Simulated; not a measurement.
# The cost of calculations on C2H4F2Sn

C2H4F2Sn has 9 atoms, and is taken here with a charge of +1 and with spin multiplicity 2. A run at the ωB97X-V/def2-SVP level (102 basis functions) needed 6.0 s, on 4 threads of an Arm Neoverse V1. Every run below took under ten seconds.

Neighbour distances: C–F 1.30 Å, C–C 1.33 Å, Sn–H 1.77 Å, C–H 1.08 Å. No bond of normal length joins C2H2F2 and SnH2, which come within 2.66 Å. Single point with forces, computed with an electronic-structure code. Settings: def2-SVP (102 functions); unrestricted; no search from other starts; core potential. ωB97X-V took 6.0 s on 4 threads of an Arm Neoverse V1. Result: energy −491.89591 hartree.

Another geometry was used too. Neighbour distances: C–F 1.16 to 1.27 Å, C–C 1.48 Å, Sn–H 1.73 to 1.87 Å, C–H 1.04 to 1.19 Å. No bond of normal length joins C2H2F2 and SnH2, which come within 2.58 Å. The geometry need not be a minimum. Single point, run with an electronic-structure code. Settings: def2-TZVPP (230 functions); unrestricted; core potential. PBEsol-D4 took 4.4 s on 4 threads of an Arm Neoverse V1. Result: energy −490.86361 hartree.

The ωB97X-V/def2-SVP run was launched with `dft run in.yaml --threads 4 --pin off --events-out ev --progress --plain --max-ram 10444MiB`.

Times are wall-clock times, each measured once on a shared host, where other jobs can slow it. The program was a development build of December 2026, and later builds may differ in speed. Unless noted, its times include a search for a lower state from other starts. The results hold for the settings shown, and need not be converged.
